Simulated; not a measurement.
# KBiTe2 at 5 levels of theory: results, times and hardware

The system is a crystal of composition KBiTe2. A run at the HSE06 level (4 atoms, 4×4×4 k mesh) took 4.7 min, on 2 threads of an Arm Neoverse N1.

Cell: 4 atoms, space group P4/mmm, edges of 4.663, 4.663 and 6.494 Å, angles of 90°, 35.31 Å³ per atom. Single points with forces and stress, run with an electronic-structure code. Settings: no spin polarisation. Each run used 2 threads of an Arm Neoverse N1.

| Method | Basis | k mesh | Gap (eV) | Pressure (GPa) | Wall time | Notes |
| --- | --- | --- | --- | --- | --- | --- |
| PBE | PAW, 420 eV | 6×6×4 | none | 0.7 | 17 s | also bands on a path |
| r²SCAN | PAW, 500 eV | 6×6×4 | none | 0.0 | 29 s | also bands on a path and fields on a grid |
| HSE06 | PAW, 420 eV | 4×4×4 | none | −0.5 | 4.7 min | also bands on a path |
| PBE0 | PAW, 420 eV | 4×4×4 | none | −0.6 | 3.2 min |  |

No ratio to PBE is drawn for r²SCAN, HSE06 or PBE0, since the runs differ in settings.

The starting cell is the same as above. Relaxation of cell and atoms, computed with an electronic-structure code. Settings: plane waves to 420 eV with PAW; a 4×4×2 k mesh; no spin polarisation. HSE06 took 4.6 min on 2 threads of an Arm Neoverse N1. Result: relaxed volume 35.27 Å³/atom, no gap.

Starting cell: 4 atoms, space group P4/mmm, edges of 4.685, 4.685 and 6.572 Å, angles of 90°, 36.06 Å³ per atom. Relaxations of cell and atoms, computed with an electronic-structure code. Settings: a 6×6×4 k mesh; no spin polarisation. Each run used 2 threads of an Arm Neoverse N1.

| Method | Basis | Relaxed volume (Å³/atom) | Gap (eV) | Wall time |
| --- | --- | --- | --- | --- |
| PBEsol | PAW, 420 eV | 34.04 | none | 28 s |
| r²SCAN | PAW, 500 eV | 35.31 | none | 69 s |

No ratio is drawn from the two times, since the runs differ in settings.

The HSE06 (single point) run was launched with `dft run input.yaml --threads 2 --pin off --max-ram 2211MiB --backend cpu --events-out ev --progress --plain --runs-dir out`.

Times are wall-clock times, each measured once on a host shared with other jobs, which makes it rough. The times of the program are those of a development build of December 2026. The 4×4×2 mesh is coarse, and a denser one would cost more. Results belong to these settings; their convergence is not shown here.
